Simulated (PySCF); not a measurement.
# Timings for C3H2BrNO: HCTH407 and PBE0

C3H2BrNO (SMILES Brc1ccno1) has 8 atoms, and is taken here as neutral and with spin multiplicity 1. A TDDFT calculation at the PBE0/def2-SVPD level (160 basis functions) needed 13 s in PySCF, on 1 thread of an Arm Neoverse V2.

Neighbour distances include: C–Br 1.86 Å, N–O 1.35 Å, C–O 1.34 Å, C–N 1.30 Å. TDDFT calculations with polarisability, run with PySCF 2.14.0 (with in-house routines). Settings: def2-SVPD (160 functions); density fitting. Each one ran with 1 thread of an Arm Neoverse V2.

| Method | Lowest singlet excitation (eV) | HOMO–LUMO gap (eV) | Wall time | Notes |
| --- | --- | --- | --- | --- |
| HCTH407 | 5.35 | 4.73 | 9.3 s | 3 singlets and 2 triplets; continuum solvent, chloroform |
| PBE0 | 5.69 | 6.75 | 13 s | 6 singlets and 2 triplets |

No ratio is drawn from the two times, since the runs differ in settings.

Times are wall-clock times, each measured once on a shared host, where other jobs can slow it. Results belong to these settings; their convergence is not shown here.
